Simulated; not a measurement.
# C4H7FSi: results and run times by method

C4H7FSi (SMILES C=C(F)C(=C)[SiH3]) has 13 atoms, and is taken here as neutral and with spin multiplicity 1. A run at the CCSD(T)/def2-SVP level (123 basis functions) needed 25 s, on 2 threads of an AMD EPYC 7R43 (Zen 3). Every run below took under a minute.

Neighbour distances include: Si–C 1.88 Å, C–F 1.34 Å, C–C 1.34 to 1.46 Å, Si–H 1.49 Å. Single points, run with an electronic-structure code. Hardware for each run: 2 threads of an AMD EPYC 7R43 (Zen 3).

| Method | Basis | Energy (hartree) | Correlation energy (hartree) | Wall time | Notes |
| --- | --- | --- | --- | --- | --- |
| MP2 | def2-TZVPP (295 functions) | −544.99679 | −1.01306 | 14 s | 10 frozen orbitals |
| CCSD(T) | def2-SVP (123 functions) | −544.48392 | −0.89996 | 25 s | 10 frozen orbitals |

No cost ratio is given, since the runs differ in settings.

Another geometry was used too. Neighbour distances include: Si–C 1.89 Å, C–F 1.36 Å, C–C 1.33 to 1.45 Å, Si–H 1.46 to 1.47 Å. Single point, run with an electronic-structure code. Settings: def2-SVP (123 functions); no search from other starts. r²SCAN-D4 took 2.5 s on 2 threads of an AMD EPYC 7R43 (Zen 3). Result: energy −545.47073 hartree, HOMO–LUMO gap 4.25 eV.

The CCSD(T)/def2-SVP run was launched with `dft run input.yaml --threads 2 --pin off --max-ram 5220MiB --events-out events.jsonl --progress --plain --runs-dir runs`.

Times are wall-clock times, each measured once on a shared host, where other jobs can slow it. The times of the program are those of a development build of December 2026. Unless noted, its times include a search for a lower state from other starts. Results belong to these settings; their convergence is not shown here.
